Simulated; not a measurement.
# Timings for Zr3In: PBE and r²SCAN

The system is a crystal of composition Zr3In. A relaxation of cell and atoms at the r²SCAN level (4 atoms, 10×10×10 k mesh) needed 80 s, on 1 thread of an Arm Neoverse V2. Every run below took under five minutes.

Starting cell: 4 atoms, space group Pm-3m, edges of 4.467 Å, angles of 90°, 22.28 Å³ per atom. Relaxations of cell and atoms, computed with an electronic-structure code. Settings: a 10×10×10 k mesh; no spin polarisation.
- PBE-D3(BJ) (plane waves to 420 eV with PAW): 42 s on 1 thread of an Arm Neoverse V1; relaxed volume 21.47 Å³/atom, no gap
- r²SCAN (plane waves to 500 eV with PAW): 80 s on 1 thread of an Arm Neoverse V2; relaxed volume 22.26 Å³/atom, no gap

No cost ratio is given, since the runs differ in hardware and settings.

The r²SCAN run was launched with `dft run input.yaml --threads 1 --pin off --max-ram 2560MiB --backend cpu --events-out ev --progress --plain --runs-dir out`.

Times are wall-clock times, each measured once on a host shared with other jobs, which makes it rough. The program was a development build of December 2026, and later builds may differ in speed. The results hold for the settings shown, and need not be converged.
